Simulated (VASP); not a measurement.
# Timings for Ga6GeTe: PBE and r²SCAN

The system is a crystal of composition Ga6GeTe. A run at the r²SCAN level (8 atoms, 6×6×6 k mesh) needed 24 min in VASP, with 1 MPI rank on an AMD EPYC (Zen 5).

Cell: 8 atoms, space group R-3, edges of 5.939 Å, angles of 68°, 21.66 Å³ per atom. Single points with forces, stress and fields on a grid, computed with VASP 6.6.1. Settings: a 6×6×6 k mesh; no spin polarisation.

| Method | Basis | Gap (eV) | Pressure (GPa) | Largest force (eV/Å) | Wall time | Hardware |
| --- | --- | --- | --- | --- | --- | --- |
| PBE | PAW (Ga_d, Ge_d, Te), 520 eV | none | 0.1 | 0.013 | 12 min | 1 MPI rank, Intel Xeon Platinum 8275CL (Skylake/Cascade Lake) |
| r²SCAN | PAW (Ga_d, Ge_d, Te), 550 eV | none | −2.1 | 0.054 | 24 min | 1 MPI rank, AMD EPYC (Zen 5) |

No cost ratio is given, since the runs differ in hardware and settings. The time of r²SCAN includes a first step with PBE, which took 5.4 min.

Each step of the r²SCAN run was launched with `mpirun -np 1 vasp_std > vasp.out`.

Times are wall-clock times, each measured once on a shared host, where other jobs can slow it. Results belong to these settings; their convergence is not shown here.
